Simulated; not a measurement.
What HF and r²SCAN cost for C4H8N2SSi

C4H8N2SSi (SMILES Cn1cc(S[SiH3])cn1) has 16 atoms, and is taken here as neutral and with spin multiplicity 1. A run at the r²SCAN-D4/def2-SVP level (160 basis functions) finished in 3.0 s, on 4 threads of an Arm Neoverse V1. Every run below took under ten seconds.

Neighbour distances include: Si–S 2.15 Å, C–S 1.76 Å, N–N 1.33 Å, C–N 1.32 to 1.43 Å. Single points, computed with an electronic-structure code. Hardware for each run: 4 threads of an Arm Neoverse V1.

Method     Basis                     Energy (hartree)  Wall time  Notes
r²SCAN-D4  def2-SVP (160 functions)  −953.80208        3.0 s      no search from other starts
HF         STO-3G (56 functions)     −940.53175        0.26 s

No ratio is drawn from the two times, since the runs differ in settings.

The r²SCAN-D4/def2-SVP run was launched with:
    dft run input.yaml --threads 4 --pin off --max-ram 7830MiB --events-out events.jsonl --progress --plain --runs-dir runs

Times are wall-clock times, each measured once on a shared host, where other jobs can slow it. The program was a development build of December 2026, and later builds may differ in speed. Unless noted, its times include a search for a lower state from other starts. Results belong to these settings; their convergence is not shown here.
